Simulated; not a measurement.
# What PBE and PBE0 cost for C6H16Sn

C6H16Sn has 23 atoms, and is taken here with a charge of −1 and with spin multiplicity 2. A run at the PBE0-D4/def2-SVP level (190 basis functions) finished in 25 s, on 4 threads of an Intel Xeon at 2.5 GHz. Every run below took under a minute.

Neighbour distances: Sn–C 2.16 to 2.17 Å, C–C 1.53 Å, Sn–H 1.73 Å, C–H 1.10 to 1.11 Å. Single points, computed with an electronic-structure code. Settings: def2-SVP (190 functions); unrestricted; no search from other starts; core potential. Each one ran with 4 threads of an Intel Xeon at 2.5 GHz.

| Method | Energy (hartree) | Wall time | Notes |
| --- | --- | --- | --- |
| BLYP-D4 | −452.10081 | 9.1 s | started from an earlier run |
| PBE-D4 | −451.95845 | 9.0 s | started from an earlier run |
| PBE0-D4 | −452.01461 | 25 s |  |

No ratio to PBE-D4 is drawn for PBE0-D4, since the runs differ in settings. The highest filled level lies above zero in at least one run, where the extra charge is then held only by the finite basis.

The PBE0-D4 run was launched with `dft run in.yaml --threads 4 --pin off --events-out ev --progress --plain --max-ram 4787MiB`.

Each time is the wall time of a single run on a host shared with other jobs, which makes it rough. The program was a development build of December 2026, and later builds may differ in speed. Results belong to these settings; their convergence is not shown here.
